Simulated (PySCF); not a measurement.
# How long does B2PLYP take for ScNH3OCl?

ScNH3OCl (SMILES [NH2][Sc]([OH])[Cl]) has 7 atoms, and is taken here as neutral and with spin multiplicity 1. A run at the B2PLYP/def2-SVP level (92 basis functions) finished in 21 s in PySCF, on 1 thread of an Intel Xeon at 2.7 GHz. Every run below took under five minutes.

Neighbour distances include: Sc–Cl 2.33 Å, Sc–O 1.85 Å, Sc–N 1.96 Å, O–H 0.95 Å. Single points, run with PySCF 2.14.0. Hardware for each run: 1 thread of an Intel Xeon at 2.7 GHz.

| Method | Basis | Energy (hartree) | HOMO–LUMO gap (eV) | Dipole (D) | Wall time | Notes |
| --- | --- | --- | --- | --- | --- | --- |
| HF | def2-TZVP (162 functions) | −1350.59831 | 11.45 | 2.78 | 48 s | also forces |
| B3LYP | 6-31G* (94 functions) | −1352.83466 | 4.88 | 3.48 | 40 s | Cartesian functions; also forces |
| M06-2X | def2-TZVP (162 functions) | −1352.86115 | 7.63 | 2.85 | 2.5 min | also forces |
| PBE0 | def2-SVP (92 functions) | −1352.04694 | 5.53 | 3.05 | 30 s | also forces |
| B2PLYP | def2-SVP (92 functions) | −1352.07835 | – | – | 21 s | 12 frozen orbitals |

With matching settings and hardware, M06-2X/def2-TZVP took about 3.1 times as long as HF/def2-TZVP. No ratio to HF/def2-TZVP is drawn for B3LYP/6-31G*, PBE0/def2-SVP or B2PLYP/def2-SVP, since the runs differ in settings.

The B2PLYP/def2-SVP run was launched with `OMP_NUM_THREADS=1 python input.py`.

Times are wall-clock times, each measured once on a shared host, where other jobs can slow it. The results hold for the settings shown, and need not be converged.
